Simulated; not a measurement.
# Timings for SnSiH5OCl: PBE, CCSD(T) and more

SnSiH5OCl (SMILES O[SiH2][SnH2][Cl]) has 9 atoms, and is taken here as neutral and with spin multiplicity 1. A run at the CCSD(T)/def2-TZVPP level (235 basis functions) took 2.8 min, on 4 threads of an Arm Neoverse V1. Every run below took under five minutes.

Neighbour distances include: Sn–Cl 2.37 Å, Sn–Si 2.58 Å, Si–O 1.64 Å, Sn–H 1.71 Å. Single points, run with an electronic-structure code. Settings: core potential. Each run used 4 threads of an Arm Neoverse V1.

| Method | Basis | Energy (hartree) | Correlation energy (hartree) | HOMO–LUMO gap (eV) | Dipole (D) | Wall time | Notes |
| --- | --- | --- | --- | --- | --- | --- | --- |
| PBE-D4 | def2-TZVPP (235 functions) | −1041.94024 | – | 4.58 | 2.25 | 2.9 s | also forces |
| r²SCAN-D4 | def2-TZVPP (235 functions) | −1042.35206 | – | 5.12 | 2.38 | 6.0 s | also forces |
| PBE0-D4 | def2-TZVPP (235 functions) | −1042.01918 | – | 6.49 | – | 4.1 s |  |
| ωB97M-V | def2-TZVPP (235 functions) | −1042.23766 | – | 10.15 | 2.52 | 14 s | also forces |
| ωB97X-V | def2-TZVPP (235 functions) | −1042.20643 | – | 10.60 | – | 9.5 s |  |
| B2PLYP | def2-TZVPP (235 functions) | −1041.85036 | – | – | – | 6.0 s | 15 frozen orbitals |
| MP2 | def2-QZVPP (429 functions) | −1040.87727 | −1.14675 | – | – | 23 s | 15 frozen orbitals |
| CCSD(T) | def2-TZVPP (235 functions) | −1040.65590 | −0.95325 | – | – | 2.8 min | 15 frozen orbitals |

At the same numerical settings on the same kind of machine, r²SCAN-D4/def2-TZVPP took about 2.1 times as long as PBE-D4/def2-TZVPP, and ωB97M-V/def2-TZVPP about 4.8 times. No ratio to PBE-D4/def2-TZVPP is drawn for the other higher levels, since the runs differ in settings.

The CCSD(T)/def2-TZVPP run was launched with `dft run in.yaml --threads 4 --pin off --events-out ev --progress --plain --max-ram 10444MiB`.

Times are wall-clock times, each measured once on a shared host, where other jobs can slow it. The times of the program are those of a development build of December 2026. Unless noted, its times include a search for a lower state from other starts. Results belong to these settings; their convergence is not shown here.
